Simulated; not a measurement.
# Timings for Si2H2ClF2: HF and r²SCAN

Si2H2ClF2 (SMILES F[SiH2][Si](F)Cl) has 7 atoms, and is taken here as neutral and with spin multiplicity 2. A run at the r²SCAN-D4/def2-SVP level (92 basis functions) finished in 2.0 s, on 2 threads of an Intel Xeon Platinum 8375C (Ice Lake).

Neighbour distances: Si–Cl 2.04 Å, Si–Si 2.29 Å, Si–F 1.61 to 1.63 Å, Si–H 1.46 Å. Single points, computed with an electronic-structure code. Settings: unrestricted. Each one ran with 2 threads of an Intel Xeon Platinum 8375C (Ice Lake).
- r²SCAN-D4 (def2-SVP, 92 functions; no search from other starts): 2.0 s; energy −1239.52971 hartree
- HF (STO-3G, 39 functions): 0.24 s; energy −1223.08424 hartree

No cost ratio is given, since the runs differ in settings.

The r²SCAN-D4/def2-SVP run was launched with `dft run input.yaml --threads 2 --pin off --max-ram 4350MiB --events-out events.jsonl --progress --plain --runs-dir runs`.

Each time is the wall time of a single run on a shared host, where other jobs can slow it. The times of the program are those of a development build of December 2026. Unless noted, its times include a search for a lower state from other starts. Results belong to these settings; their convergence is not shown here.
